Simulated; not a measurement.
CH3FNP at 2 levels of theory: results, times and hardware

CH3FNP (SMILES FC=NP) has 7 atoms, and is taken here as neutral and with spin multiplicity 3, which need not be its ground state. A run at the HSE06/6-31G level (46 basis functions) needed 0.70 s, on 2 threads of an Intel Xeon Platinum 8581C (Emerald Rapids).

Neighbour distances include: P–N 1.74 Å, C–F 1.33 Å, C–N 1.24 Å, P–H 1.42 Å. Single point with forces, run with an electronic-structure code. Settings: 6-31G* (66 functions); unrestricted. ωB97X took 19 s on 2 threads of an Intel Xeon Platinum 8581C (Emerald Rapids). Result: energy −535.56709 hartree, dipole 3.64 D.

Another geometry was used too. Neighbour distances include: P–N 1.83 Å, C–F 1.39 Å, C–N 1.31 Å, P–H 1.49 Å. The geometry need not be a minimum. Single point, computed with an electronic-structure code. Settings: 6-31G (46 functions); unrestricted; no search from other starts. HSE06 took 0.70 s on 2 threads of an Intel Xeon Platinum 8581C (Emerald Rapids). Result: energy −535.19290 hartree.

The HSE06/6-31G run was launched with:
    dft run in.yaml --threads 2 --pin off --events-out ev --progress --plain --max-ram 4352MiB

Each time is the wall time of a single run on a shared host, where other jobs can slow it. The program was a development build of December 2026, and later builds may differ in speed. Unless noted, its times include a search for a lower state from other starts. The results hold for the settings shown, and need not be converged.
